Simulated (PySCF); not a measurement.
What ωB97X and PBE0 cost for C4H5BeF

C4H5BeF has 11 atoms, and is taken here with a charge of +2 and with spin multiplicity 1. An NMR calculation at the PBE0/pcSseg-1 level (122 basis functions) took 7.8 s in PySCF, on 1 thread of an Arm Neoverse V1. Every run below took under a minute.

Neighbour distances: C–F 1.26 Å, C–C 1.40 to 1.57 Å, Be–C 1.69 to 1.89 Å, C–H 1.10 to 1.14 Å. NMR calculation, run with PySCF 2.14.0 (with in-house routines). Settings: pcSseg-1 (122 functions); density fitting. PBE0 took 7.8 s on 1 thread of an Arm Neoverse V1. Result: mean C shielding 97.2 ppm, mean H shielding 25.99 ppm, HOMO–LUMO gap 5.20 eV.

The geometry is the same as above. Single point, run with PySCF 2.14.0 (with in-house routines). Settings: def2-TZVP (204 functions); density fitting. ωB97X-D3(BJ) took 10 s on 1 thread of an Arm Neoverse V1. Result: energy −269.33920 hartree, HOMO–LUMO gap 9.52 eV.

Times are wall-clock times, each measured once on a shared host, where other jobs can slow it. Results belong to these settings; their convergence is not shown here.
